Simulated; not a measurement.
# Timings for MoO2: PBE, CCSD(T) and more

MoO2 has 3 atoms, and is taken here as neutral and with spin multiplicity 3, which need not be its ground state. A run at the CCSD(T)/def2-TZVPP level (118 basis functions) took 16 s, on 4 threads of an Arm Neoverse V1, building on an earlier run. Every run below took under a minute.

Neighbour distances: Mo–O 1.69 Å. Single points, run with an electronic-structure code. Settings: unrestricted. Hardware for each run: 4 threads of an Arm Neoverse V1.

| Method | Basis | Energy (hartree) | Correlation energy (hartree) | Wall time | Notes |
| --- | --- | --- | --- | --- | --- |
| BLYP-D4 | def2-TZVP (102 functions) | −218.73058 | – | 1.1 s | no search from other starts; core potential; started from an earlier run |
| PBE-D4 | def2-TZVP (102 functions) | −218.63515 | – | 0.95 s | no search from other starts; core potential; started from an earlier run |
| r²SCAN-D4 | def2-TZVP (102 functions) | −218.71148 | – | 2.4 s | no search from other starts; core potential; started from an earlier run |
| HF | STO-3G (37 functions) | −4083.67299 | – | 0.70 s | no search from other starts |
| HSE06-D4 | def2-TZVP (102 functions) | −218.55115 | – | 1.4 s | no search from other starts; core potential; started from an earlier run |
| PBE0-D4 | def2-TZVP (102 functions) | −218.55764 | – | 2.0 s | core potential; started from an earlier run |
| r²SCAN0-D4 | def2-TZVP (102 functions) | −218.60837 | – | 2.8 s | no search from other starts; core potential; started from an earlier run |
| PBE-QIDH | def2-TZVP (102 functions) | −218.44365 | – | 2.3 s | 2 frozen orbitals; no search from other starts; core potential; started from an earlier run |
| MP2 | def2-TZVP (102 functions) | −218.22560 | −0.93413 | 0.80 s | 2 frozen orbitals; no search from other starts; core potential; started from an earlier run |
| RPA@PBE | def2-TZVP (102 functions) | −218.52639 | −1.30098 | 1.6 s | 2 frozen orbitals; no search from other starts; core potential; started from an earlier run |
| CCSD(T) | def2-TZVPP (118 functions) | −218.30991 | −1.01021 | 16 s | 2 frozen orbitals; no search from other starts; core potential; started from an earlier run |

No ratio to PBE-D4/def2-TZVP is drawn for the higher levels, because of different settings or a start from an earlier run. ⟨S²⟩ of the unrestricted determinant reaches 3.36, against 2.00 for a pure spin state.

The CCSD(T)/def2-TZVPP run was launched with `dft run in.yaml --threads 4 --pin off --events-out ev --progress --plain --max-ram 3916MiB`.

Each time is the wall time of a single run on a host shared with other jobs, which makes it rough. The times of the program are those of a development build of December 2026. Unless noted, its times include a search for a lower state from other starts. The results hold for the settings shown, and need not be converged.
